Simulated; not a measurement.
# Sr2Zr2Te at 2 levels of theory: results, times and hardware

The system is a crystal of composition Sr2Zr2Te. A run at the r²SCAN level (5 atoms, 8×8×4 k mesh) finished in 17 s, on 1 thread of an Intel Xeon 6975P-C (Granite Rapids).

Starting cell: 5 atoms, space group P4/mmm, edges of 4.019, 4.019 and 10.507 Å, angles of 90°, 33.94 Å³ per atom. Relaxation of cell and atoms, computed with an electronic-structure code. Settings: plane waves to 420 eV with PAW; an 8×8×4 k mesh; no spin polarisation. PBE took 38 s on 1 thread of an Intel Xeon 6975P-C (Granite Rapids). Result: relaxed volume 34.24 Å³/atom, no gap.

Another cell: 5 atoms, space group P4/mmm, edges of 4.024, 4.024 and 10.571 Å, angles of 90°, 34.24 Å³ per atom. Single point with forces and stress, run with an electronic-structure code. Settings: plane waves to 500 eV with PAW; an 8×8×4 k mesh; no spin polarisation. r²SCAN took 17 s on 1 thread of an Intel Xeon 6975P-C (Granite Rapids). Result: no gap, pressure −0.2 GPa, largest force 0.104 eV/Å.

The r²SCAN run was launched with `dft run input.yaml --threads 1 --pin off --max-ram 2560MiB --backend cpu --events-out ev --progress --plain --runs-dir out`.

Each time is the wall time of a single run on a shared host, where other jobs can slow it. The times of the program are those of a development build of December 2026. Results belong to these settings; their convergence is not shown here.
